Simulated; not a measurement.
# Timings for C5H9NSi2: r²SCAN, CCSD(T) and more

C5H9NSi2 (SMILES [SiH3]c1cccc([SiH3])n1) has 17 atoms, and is taken here as neutral and with spin multiplicity 1. A run at the CCSD(T)/def2-SVP level (165 basis functions) finished in 2.6 min, on 2 threads of an Intel Xeon at 2.5 GHz (Skylake/Cascade Lake). Every run below took under five minutes.

Neighbour distances include: Si–C 1.89 Å, C–N 1.35 Å, C–C 1.40 to 1.41 Å, Si–H 1.49 to 1.50 Å. Single points, run with an electronic-structure code. Each run used 2 threads of an Intel Xeon at 2.5 GHz (Skylake/Cascade Lake).

| Method | Basis | Energy (hartree) | Correlation energy (hartree) | Wall time | Notes |
| --- | --- | --- | --- | --- | --- |
| MP2 | def2-TZVPP (396 functions) | −828.22130 | −1.23261 | 89 s | 16 frozen orbitals |
| CCSD(T) | def2-SVP (165 functions) | −827.63498 | −1.12208 | 2.6 min | 16 frozen orbitals |

No cost ratio is given, since the runs differ in settings.

Another geometry was used too. Neighbour distances include: Si–C 1.89 Å, C–N 1.33 Å, C–C 1.38 to 1.39 Å, Si–H 1.46 to 1.47 Å. Single point, computed with an electronic-structure code. Settings: def2-SVP (165 functions); no search from other starts. r²SCAN-D4 took 12 s on 2 threads of an Intel Xeon at 2.5 GHz (Skylake/Cascade Lake). Result: energy −829.09743 hartree, HOMO–LUMO gap 3.90 eV.

The CCSD(T)/def2-SVP run was launched with `dft run input.yaml --threads 2 --pin off --max-ram 5220MiB --events-out events.jsonl --progress --plain --runs-dir runs`.

Each time is the wall time of a single run on a host shared with other jobs, which makes it rough. The program was a development build of December 2026, and later builds may differ in speed. Unless noted, its times include a search for a lower state from other starts. Results belong to these settings; their convergence is not shown here.
